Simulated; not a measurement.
# Timings for C3H3GaS: HF and r²SCAN

C3H3GaS has 8 atoms, and is taken here as neutral and with spin multiplicity 1. A run at the r²SCAN-D4/def2-SVP level (107 basis functions) needed 2.2 s, on 2 threads of an Arm Neoverse V2.

Neighbour distances include: Ga–S 2.58 Å, Ga–C 2.21 Å, C–S 1.77 to 1.91 Å, C–C 1.31 to 1.42 Å. Single points, computed with an electronic-structure code. Each run used 2 threads of an Arm Neoverse V2.

| Method | Basis | Energy (hartree) | Wall time | Notes |
| --- | --- | --- | --- | --- |
| r²SCAN-D4 | def2-SVP (107 functions) | −2438.54622 | 2.2 s | no search from other starts |
| HF | STO-3G (45 functions) | −2407.85950 | 1.3 s |  |

No ratio is drawn from the two times, since the runs differ in settings.

The r²SCAN-D4/def2-SVP run was launched with `dft run input.yaml --threads 2 --pin off --max-ram 4350MiB --events-out events.jsonl --progress --plain --runs-dir runs`.

Times are wall-clock times, each measured once on a host shared with other jobs, which makes it rough. The times of the program are those of a development build of December 2026. Unless noted, its times include a search for a lower state from other starts. Results belong to these settings; their convergence is not shown here.
